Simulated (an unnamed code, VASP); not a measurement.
How long does r²SCAN take for Cu2SiTe3?

The system is a crystal of composition Cu2SiTe3. A relaxation of cell and atoms at the r²SCAN+rVV10 level (12 atoms, 4×4×4 k mesh) needed 4.6 min in the unnamed code, on 4 threads of an Arm Neoverse V2.

Starting cell: 12 atoms, space group Cc, edges of 7.197, 7.197 and 7.198 Å, angles of 99.4°, 99.4° and 120.3°, 25.37 Å³ per atom. Relaxation of cell and atoms, computed with the unnamed code. Further output: fields on a grid. Settings: plane waves to 500 eV with PAW; a 4×4×4 k mesh; no spin polarisation. r²SCAN+rVV10 took 4.6 min on 4 threads of an Arm Neoverse V2. Result: relaxed volume 25.59 Å³/atom, gap 0.46 eV.

The cell is the same as at the start above. Single point with forces and stress, computed with VASP 6.6.1. Settings: plane waves to 600 eV with PAW (Cu, Si, Te); a 4×4×4 k mesh; no spin polarisation; PBEsol. Result: gap 0.26 eV, pressure 0.3 GPa, largest force 0.010 eV/Å.

The r²SCAN+rVV10 run was launched with:
    dft run input.yaml --threads 4 --pin off --max-ram 4608MiB --backend cpu --events-out ev --progress --plain --runs-dir out

Each time is the wall time of a single run on a host shared with other jobs, which makes it rough. The times of the unnamed code are those of a development build of December 2026. Gaps are read on the k mesh, which can miss the band edges. The results hold for the settings shown, and need not be converged.
